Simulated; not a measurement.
# What HF and r²SCAN cost for C3H8Al

C3H8Al (SMILES [CH2+][CH2][AlH][CH3]) has 12 atoms, and is taken here with a charge of +1 and with spin multiplicity 1. A run at the r²SCAN-D4/def2-SVP level (100 basis functions) finished in 3.6 s, on 1 thread of an Arm Neoverse V2. Every run below took under ten seconds.

Neighbour distances: Al–C 1.95 to 2.31 Å, C–C 1.35 Å, Al–H 1.52 Å, C–H 1.08 to 1.10 Å. Single points, computed with an electronic-structure code. Each one ran with 1 thread of an Arm Neoverse V2.
- r²SCAN-D4 (def2-SVP, 100 functions; no search from other starts): 3.6 s; energy −360.99493 hartree
- HF (STO-3G, 32 functions): 0.16 s; energy −355.69677 hartree

No cost ratio is given, since the runs differ in settings.

The r²SCAN-D4/def2-SVP run was launched with `dft run input.yaml --threads 1 --pin off --max-ram 2610MiB --events-out events.jsonl --progress --plain --runs-dir runs`.

Times are wall-clock times, each measured once on a host shared with other jobs, which makes it rough. The program was a development build of December 2026, and later builds may differ in speed. Unless noted, its times include a search for a lower state from other starts. Results belong to these settings; their convergence is not shown here.
